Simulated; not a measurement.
CH4BClSi: results and run times by method

CH4BClSi has 8 atoms, and is taken here as neutral and with spin multiplicity 1. A run at the CCSD(T)/def2-TZVPP level (202 basis functions) took 20 s, on 2 threads of an Intel Xeon 6975P-C (Granite Rapids).

Neighbour distances include: B–Cl 1.68 Å, Si–C 1.88 Å, B–Si 1.86 Å, Si–H 1.49 Å. Single points, computed with an electronic-structure code. Settings: def2-TZVPP (202 functions). Hardware for each run: 2 threads of an Intel Xeon 6975P-C (Granite Rapids).

Method     Energy (hartree)  Correlation energy (hartree)  HOMO–LUMO gap (eV)  Wall time  Notes
PBE-D4     −814.62349        –                             –                   1.4 s
r²SCAN-D4  −814.95292        –                             –                   2.1 s
B3LYP-D4   −815.10419        –                             –                   1.6 s
PBE0-D4    −814.69533        –                             3.12                1.9 s
ωB97M-V    −814.96515        –                             –                   4.7 s
CCSD(T)    −813.95537        −0.65748                      –                   20 s       12 frozen orbitals

With matching settings and hardware, r²SCAN-D4 took about 1.5 times as long as PBE-D4, ωB97M-V about 3.2 times and CCSD(T) about 13 times.

The CCSD(T) run was launched with:
    dft run in.yaml --threads 2 --pin off --events-out ev --progress --plain --max-ram 4352MiB

Times are wall-clock times, each measured once on a host shared with other jobs, which makes it rough. The times of the program are those of a development build of December 2026. Unless noted, its times include a search for a lower state from other starts. Results belong to these settings; their convergence is not shown here.
